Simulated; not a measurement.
The cost of calculations on K2Na2

K2Na2 has 4 atoms, and is taken here with a charge of −1 and with spin multiplicity 2. A run at the PBE0/def2-TZVPD level (142 basis functions) needed 7.0 s, on 4 threads of an Arm Neoverse V2, building on an earlier run. Every run below took under a minute.

Neighbour distances: K–K 4.40 Å, K–Na 3.54 to 4.10 Å, Na–Na 3.46 Å. Single points, computed with an electronic-structure code. Settings: def2-TZVPD (142 functions); unrestricted; no search from other starts; started from an earlier run. Hardware for each run: 4 threads of an Arm Neoverse V2.

Method  Energy (hartree)  Wall time
PBE     −1523.79566       8.5 s
r²SCAN  −1524.31402       13 s
PBE0    −1523.91480       7.0 s

No ratio to PBE is drawn for r²SCAN or PBE0, because of a start from an earlier run. The highest filled level lies above zero in at least one run, where the extra charge is then held only by the finite basis. ⟨S²⟩ of the unrestricted determinant reaches 1.23, against 0.75 for a pure spin state.

The PBE0 run was launched with:
    dft run in.yaml --threads 4 --pin off --events-out ev --progress --plain --max-ram 3916MiB

Times are wall-clock times, each measured once on a shared host, where other jobs can slow it. The times of the program are those of a development build of December 2026. Results belong to these settings; their convergence is not shown here.
